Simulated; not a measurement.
How long does r²SCAN take for AlSi2NH3Cl?

AlSi2NH3Cl has 8 atoms, and is taken here as neutral and with spin multiplicity 1. A run at the r²SCAN-D4/def2-SVP level (101 basis functions) took 1.5 s, on 2 threads of an Intel Xeon Platinum 8375C (Ice Lake).

Neighbour distances include: Si–Cl 2.59 Å, Al–Cl 2.16 Å, Si–Si 2.35 Å, Si–N 1.71 to 1.74 Å. Single points, run with an electronic-structure code. Each run used 2 threads of an Intel Xeon Platinum 8375C (Ice Lake).

Method     Basis                     Energy (hartree)  HOMO–LUMO gap (eV)  Wall time  Notes
r²SCAN-D4  def2-SVP (101 functions)  −1337.61889       2.80                1.5 s      no search from other starts
HF         STO-3G (44 functions)     −1320.34635       –                   0.22 s

No cost ratio is given, since the runs differ in settings.

The r²SCAN-D4/def2-SVP run was launched with:
    dft run input.yaml --threads 2 --pin off --max-ram 4350MiB --events-out events.jsonl --progress --plain --runs-dir runs

Times are wall-clock times, each measured once on a host shared with other jobs, which makes it rough. The times of the program are those of a development build of December 2026. Unless noted, its times include a search for a lower state from other starts. The results hold for the settings shown, and need not be converged.
